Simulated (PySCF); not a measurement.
# How long does B3LYP take for C7H7FN2?

C7H7FN2 (SMILES N#Cc1ccn(CCF)c1) has 17 atoms, and is taken here as neutral and with spin multiplicity 1. A run at the B3LYP/def2-SVP level (175 basis functions) needed 9.9 s in PySCF, on 1 thread of an Intel Xeon Platinum 8581C (Emerald Rapids). Every run below took under a minute.

Neighbour distances: C–F 1.37 Å, C–N 1.15 to 1.44 Å, C–C 1.36 to 1.53 Å, C–H 1.07 to 1.09 Å. NMR calculation, computed with PySCF 2.14.0 (with in-house routines). Settings: pcSseg-1 (205 functions); density fitting; continuum solvent, water. WP04 took 27 s on 1 thread of an Intel Xeon Platinum 8581C (Emerald Rapids). Result: mean C shielding 67.5 ppm, mean H shielding 26.37 ppm, HOMO–LUMO gap 5.38 eV.

The geometry is the same as above. Single point, computed with PySCF 2.14.0 (with in-house routines). Settings: def2-SVP (175 functions); density fitting; continuum solvent, water. B3LYP took 9.9 s on 1 thread of an Intel Xeon Platinum 8581C (Emerald Rapids). Result: energy −479.93383 hartree, HOMO–LUMO gap 6.08 eV, dipole 9.71 D.

Times are wall-clock times, each measured once on a shared host, where other jobs can slow it. Results belong to these settings; their convergence is not shown here.
